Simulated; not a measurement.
# Li2W2Zn2O9 at 2 levels of theory: results, times and hardware

The system is a periodic cell of composition Li2W2Zn2O9. A run at the r²SCAN level (30 atoms, 5×5×2 k mesh) needed 1.9 min, on 1 thread of an Arm Neoverse V1. Every run below took under five minutes.

Cell: 30 atoms, space group P-3c1, edges of 5.224, 5.224 and 14.422 Å, angles of 90°, 90° and 120°, 11.36 Å³ per atom. Single points with forces, stress, populations and field gradients, run with an electronic-structure code. Settings: a 5×5×2 k mesh; no spin polarisation. Hardware for each run: 1 thread of an Arm Neoverse V1.
- PBE (plane waves to 420 eV with PAW): 51 s; gap 2.52 eV, pressure −5.1 GPa, largest force 1.088 eV/Å
- r²SCAN (plane waves to 500 eV with PAW; also fields on a grid): 1.9 min; gap 2.95 eV, pressure −11.0 GPa, largest force 1.605 eV/Å

No ratio is drawn from the two times, since the runs differ in settings. The forces show that the atoms are well away from equilibrium.

The r²SCAN run was launched with `dft run input.yaml --threads 1 --pin off --max-ram 2560MiB --backend cpu --events-out ev --progress --plain --runs-dir out`.

Each time is the wall time of a single run on a host shared with other jobs, which makes it rough. The times of the program are those of a development build of December 2026. Gaps are read on the k mesh, which can miss the band edges. The results hold for the settings shown, and need not be converged.
